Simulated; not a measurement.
# CuZn2InS4 at 4 levels of theory: results, times and hardware

The system is a crystal of composition CuZn2InS4. A run at the HSE06 level (8 atoms, 4×4×4 k mesh) needed 3.3 min, on 4 threads of an Arm Neoverse V1.

Cell: 8 atoms, space group I-42m, edges of 6.699 Å, angles of 132°, 132° and 70.3°, 20.37 Å³ per atom. Single points with forces, stress and bands on a path, run with an electronic-structure code. Settings: no spin polarisation. Each run used 4 threads of an Arm Neoverse V1.

| Method | Basis | k mesh | Gap (eV) | Pressure (GPa) | Largest force (eV/Å) | Wall time | Notes |
| --- | --- | --- | --- | --- | --- | --- | --- |
| PBE | PAW, 420 eV | 6×6×6 | 0.82 | 2.2 | 0.098 | 18 s |  |
| r²SCAN | PAW, 500 eV | 6×6×6 | 1.19 | 0.0 | 0.004 | 19 s |  |
| HSE06 | PAW, 420 eV | 4×4×4 | 2.05 | 1.1 | 0.224 | 3.3 min | also fields on a grid |
| PBE0 | PAW, 420 eV | 4×4×4 | 2.70 | 0.9 | 0.237 | 3.3 min | also fields on a grid |

No ratio to PBE is drawn for r²SCAN, HSE06 or PBE0, since the runs differ in settings.

Starting cell: 8 atoms, space group I-42m, edges of 6.763 Å, angles of 131.9°, 131.9° and 70.3°, 20.98 Å³ per atom. Relaxation of cell and atoms, run with an electronic-structure code. Further output: fields on a grid. Settings: plane waves to 500 eV with PAW; a 6×6×6 k mesh; no spin polarisation. r²SCAN took 78 s on 4 threads of an Arm Neoverse V1. Result: relaxed volume 20.37 Å³/atom, gap 1.19 eV.

The HSE06 run was launched with `dft run input.yaml --threads 4 --pin off --max-ram 5529MiB --backend cpu --events-out ev --progress --plain --runs-dir out`.

Times are wall-clock times, each measured once on a host shared with other jobs, which makes it rough. The program was a development build of December 2026, and later builds may differ in speed. Gaps are read on the k mesh, which can miss the band edges. Results belong to these settings; their convergence is not shown here.
